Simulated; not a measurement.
# C4H7FSi at 2 levels of theory: results, times and hardware

C4H7FSi (SMILES C#CC(C)(F)[SiH3]) has 13 atoms, and is taken here as neutral and with spin multiplicity 3, which need not be its ground state. A run at the ωB97/cc-pVDZ level (123 basis functions) needed 26 s, on 4 threads of an Arm Neoverse V1. Every run below took under a minute.

Neighbour distances include: Si–C 1.92 Å, C–F 1.41 Å, C–C 1.20 to 1.52 Å, Si–H 1.48 to 1.49 Å. Single point with forces, computed with an electronic-structure code. Settings: cc-pVDZ (123 functions); unrestricted. ωB97 took 26 s on 4 threads of an Arm Neoverse V1. Result: energy −545.62783 hartree, dipole 1.87 D.

Another geometry was used too. Neighbour distances include: Si–C 1.94 Å, C–F 1.46 Å, C–C 1.18 to 1.52 Å, Si–H 1.42 to 1.52 Å. The geometry need not be a minimum. Single point, computed with an electronic-structure code. Settings: 6-31G (72 functions); unrestricted. B97M-V took 22 s on 4 threads of an Arm Neoverse V1. Result: energy −545.45513 hartree.

The ωB97/cc-pVDZ run was launched with `dft run in.yaml --threads 4 --pin off --events-out ev --progress --plain --max-ram 10444MiB`.

Times are wall-clock times, each measured once on a shared host, where other jobs can slow it. The program was a development build of December 2026, and later builds may differ in speed. Unless noted, its times include a search for a lower state from other starts. Results belong to these settings; their convergence is not shown here.
